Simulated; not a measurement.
# The cost of calculations on Li2PtH6O6

The system is a crystal of composition Li2PtH6O6. A run at the r²SCAN level (15 atoms, 5×5×5 k mesh) finished in 34 s, on 1 thread of an AMD EPYC 7R43 (Zen 3). Every run below took under a minute.

Cell: 15 atoms, space group P-3, edges of 5.505, 5.505 and 4.825 Å, angles of 90°, 90° and 120°, 8.44 Å³ per atom. Single points with forces, stress, populations and field gradients, computed with an electronic-structure code. Settings: a 5×5×5 k mesh; no spin polarisation. Each one ran with 1 thread of an AMD EPYC 7R43 (Zen 3).
- PBE (plane waves to 420 eV with PAW): 17 s; gap 2.69 eV, pressure −1.2 GPa, largest force 0.102 eV/Å
- r²SCAN (plane waves to 500 eV with PAW; also fields on a grid): 34 s; gap 3.11 eV, pressure −5.4 GPa, largest force 0.487 eV/Å

No cost ratio is given, since the runs differ in settings.

The r²SCAN run was launched with `dft run input.yaml --threads 1 --pin off --max-ram 2560MiB --backend cpu --events-out ev --progress --plain --runs-dir out`.

Times are wall-clock times, each measured once on a shared host, where other jobs can slow it. The times of the program are those of a development build of December 2026. Gaps are read on the k mesh, which can miss the band edges. Results belong to these settings; their convergence is not shown here.
